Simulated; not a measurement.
# What PBEsol and r²SCAN cost for Cu3In

The system is a crystal of composition Cu3In. A relaxation of cell and atoms at the r²SCAN level (8 atoms, 6×4×4 k mesh) took 1.7 min, on 2 threads of a virtual AMD Turin (Zen 5).

Starting cell: 8 atoms, space group Pmmn, edges of 4.302, 5.269 and 4.607 Å, angles of 90°, 13.05 Å³ per atom. Relaxation of cell and atoms, computed with an electronic-structure code. Settings: plane waves to 500 eV with PAW; a 6×4×4 k mesh; no spin polarisation. r²SCAN took 1.7 min on 2 threads of a virtual AMD Turin (Zen 5). Result: relaxed volume 13.82 Å³/atom, no gap.

Starting cell: 8 atoms, space group Pmmn, edges of 4.289, 5.257 and 4.594 Å, angles of 90°, 12.95 Å³ per atom. Relaxation of cell and atoms, computed with an electronic-structure code. Further output: fields on a grid. Settings: plane waves to 420 eV with PAW; an 8×8×8 k mesh; no spin polarisation. PBEsol took 1.8 min on 2 threads of an AMD EPYC 9R45 (Zen 5). Result: relaxed volume 13.62 Å³/atom, no gap.

The r²SCAN run was launched with `dft run input.yaml --threads 2 --pin off --max-ram 5120MiB --backend cpu --events-out ev --progress --plain --runs-dir out`.

Times are wall-clock times, each measured once on a host shared with other jobs, which makes it rough. The program was a development build of December 2026, and later builds may differ in speed. The results hold for the settings shown, and need not be converged.
